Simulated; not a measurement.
# What r²SCAN and CCSD(T) cost for C4H3ClN2S

C4H3ClN2S (SMILES N=Cc1ncc(Cl)s1) has 11 atoms, and is taken here as neutral and with spin multiplicity 1. A run at the CCSD(T)/def2-SVP level (135 basis functions) needed 19 s, on 4 threads of an Arm Neoverse V2. Every run below took under a minute.

Neighbour distances include: C–Cl 1.71 Å, C–S 1.73 to 1.76 Å, C–N 1.27 to 1.35 Å, C–C 1.38 to 1.47 Å. Single points, run with an electronic-structure code. Each run used 4 threads of an Arm Neoverse V2.

| Method | Basis | Energy (hartree) | Correlation energy (hartree) | Wall time | Notes |
| --- | --- | --- | --- | --- | --- |
| MP2 | def2-TZVPP (312 functions) | −1120.60809 | −1.38822 | 8.1 s | 16 frozen orbitals |
| CCSD(T) | def2-SVP (135 functions) | −1119.81881 | −1.19852 | 19 s | 16 frozen orbitals |

No ratio is drawn from the two times, since the runs differ in settings.

Another geometry was used too. Neighbour distances include: C–Cl 1.70 Å, C–S 1.73 to 1.76 Å, C–N 1.26 to 1.34 Å, C–C 1.37 to 1.45 Å. Single point, run with an electronic-structure code. Settings: def2-SVP (135 functions); no search from other starts. r²SCAN-D4 took 1.8 s on 4 threads of an Arm Neoverse V2. Result: energy −1121.43028 hartree.

The CCSD(T)/def2-SVP run was launched with `dft run input.yaml --threads 4 --pin off --max-ram 7830MiB --events-out events.jsonl --progress --plain --runs-dir runs`.

Times are wall-clock times, each measured once on a host shared with other jobs, which makes it rough. The program was a development build of December 2026, and later builds may differ in speed. Unless noted, its times include a search for a lower state from other starts. The results hold for the settings shown, and need not be converged.
